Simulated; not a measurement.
# Timings for MoO: PBE, CCSDT(Q) and more

MoO has 2 atoms, and is taken here as neutral and with spin multiplicity 1. A run at the CCSDT(Q)/def2-SVP level (45 basis functions) finished in 32 s, on 1 thread of an Arm Neoverse V1.

Neighbour distances: Mo–O 1.62 Å. Single points, computed with an electronic-structure code. Settings: core potential.

| Method | Basis | Energy (hartree) | Correlation energy (hartree) | Dipole (D) | Wall time | Hardware | Notes |
| --- | --- | --- | --- | --- | --- | --- | --- |
| PBE | def2-SVP (45 functions) | −143.21991 | – | – | 50 s | 1 thread, Arm Neoverse V1 | unrestricted |
| r²SCAN | def2-SVP (45 functions) | −143.26179 | – | 1.94 | 55 s | 1 thread, Arm Neoverse V1 | unrestricted; also forces |
| HF | def2-SVP (45 functions) | −142.23380 | – | – | 5.5 s | 1 thread, Arm Neoverse V1 | unrestricted |
| B3LYP | def2-SVP (45 functions) | −143.28616 | – | – | 29 s | 1 thread, Arm Neoverse V1 | unrestricted |
| BHLYP | def2-SVP (45 functions) | −143.09889 | – | – | 39 s | 1 thread, Arm Neoverse V1 | unrestricted |
| r²SCANh | def2-SVP (45 functions) | −143.23291 | – | – | 30 s | 1 thread, Arm Neoverse V1 | unrestricted |
| B2PLYP | def2-SVP (45 functions) | −143.01941 | – | – | 47 s | 1 thread, Arm Neoverse V1 | 5 frozen orbitals; unrestricted |
| RPA@PBE | def2-SVP (45 functions) | −142.71238 | −0.52480 | – | 28 s | 1 thread, Arm Neoverse V1 | 5 frozen orbitals; unrestricted |
| CCSD(T) | def2-SVP (45 functions) | −142.72677 | −0.53575 | – | 12 s | 1 thread, Arm Neoverse V1 | no frozen orbitals; also forces |
| CCSD(T) | def2-TZVPP (87 functions) | −142.77252 | −0.45791 | – | 21 s | 1 × NVIDIA H100 + 2 threads, AMD EPYC 7R13 (Zen 3) | 5 frozen orbitals |
| CCSDT(Q) | def2-SVP (45 functions) | −142.57114 | −0.38012 | – | 32 s | 1 thread, Arm Neoverse V1 | 5 frozen orbitals |

No ratio to PBE/def2-SVP is drawn for the higher levels, because of different hardware or settings or searches for a lower state. ⟨S²⟩ of the unrestricted determinant reaches 1.81, against 0.00 for a pure spin state. A busy host probably lengthened the run of CCSD(T)/def2-TZVPP.

The CCSDT(Q)/def2-SVP run was launched with `dft run in.yaml --threads 1 --pin off --events-out ev --progress --plain --max-ram 2393MiB`.

Times are wall-clock times, each measured once on a host shared with other jobs, which makes it rough. Other jobs may have used the GPU too. The times of the program are those of a development build of December 2026. Unless noted, its times include a search for a lower state from other starts. The results hold for the settings shown, and need not be converged.
